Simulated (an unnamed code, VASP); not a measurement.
# The cost of calculations on GaAs3N4

The system is a crystal of composition GaAs3N4. A relaxation of cell and atoms at the r²SCAN+rVV10 level (8 atoms, 4×8×4 k mesh) took 2.6 min in the unnamed code, on 4 threads of an Arm Neoverse V2.

Starting cell: 8 atoms, space group Pm, edges of 5.577, 2.995 and 7.562 Å, angles of 90°, 91.8° and 90°, 15.78 Å³ per atom. Relaxation of cell and atoms, run with the unnamed code. Settings: plane waves to 500 eV with PAW; a 4×8×4 k mesh; no spin polarisation. r²SCAN+rVV10 took 2.6 min on 4 threads of an Arm Neoverse V2. Result: relaxed volume 15.27 Å³/atom, gap 0.78 eV.

The cell is the same as at the start above. Single point with forces and stress, computed with VASP 6.6.1. Settings: plane waves to 600 eV with PAW (As, Ga_d, N); a 4×6×4 k mesh; no spin polarisation; PBEsol. Result: gap 0.66 eV, pressure 0.6 GPa, largest force 0.219 eV/Å.

The r²SCAN+rVV10 run was launched with `dft run input.yaml --threads 4 --pin off --max-ram 4608MiB --backend cpu --events-out ev --progress --plain --runs-dir out`.

Each time is the wall time of a single run on a shared host, where other jobs can slow it. The times of the unnamed code are those of a development build of December 2026. Gaps are read on the k mesh, which can miss the band edges. The results hold for the settings shown, and need not be converged.
